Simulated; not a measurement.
# How long does HSE06 take for In32P31Br?

The system is a supercell of composition In32P31Br with a charge of +1 per cell. A run at the HSE06 level (64 atoms, 1×1×1 shifted k mesh) finished in 55 s, on one NVIDIA GB200 GPU and 8 threads of an Arm Neoverse V2.

Cell: 64 atoms, edges of 11.756 Å, angles of 90°, 25.39 Å³ per atom. Single point with forces, populations and analysis of states, run with an electronic-structure code. Settings: plane waves to 420 eV with PAW; a 1×1×1 shifted k mesh; spin-polarised; symmetry off. HSE06 took 55 s on one NVIDIA GB200 GPU and 8 threads of an Arm Neoverse V2. Result: largest force 0.049 eV/Å.

At one k point in this cell, the results of HSE06 may be off.

Starting cell: 64 atoms, edges of 11.756 Å, angles of 90°, 25.39 Å³ per atom. Its atoms' positions may differ from those above. Relaxation of the atoms, computed with an electronic-structure code. Further output: populations. Settings: plane waves to 420 eV with PAW; a 1×1×1 shifted k mesh; spin-polarised; symmetry off. PBEsol took 10 s on one NVIDIA GB200 GPU and 8 threads of an Arm Neoverse V2. Result: gap 0.08 eV, net moment 0.97 μB.

The HSE06 run was launched with `dft run in.yaml --threads 8 --pin off --max-ram 118750MiB --runs-dir r --events-out ev --progress --plain --backend cuda --devices 0, --max-vram 170GiB`.

Times are wall-clock times, each measured once on a host shared with other jobs, which makes it rough. Other jobs may have used the GPU too. The times of the program are those of a development build of December 2026. With spin, its times can include a search for a lower state. Gaps lie between the cell's highest filled and lowest empty level on the k mesh. Results belong to these settings; their convergence is not shown here.
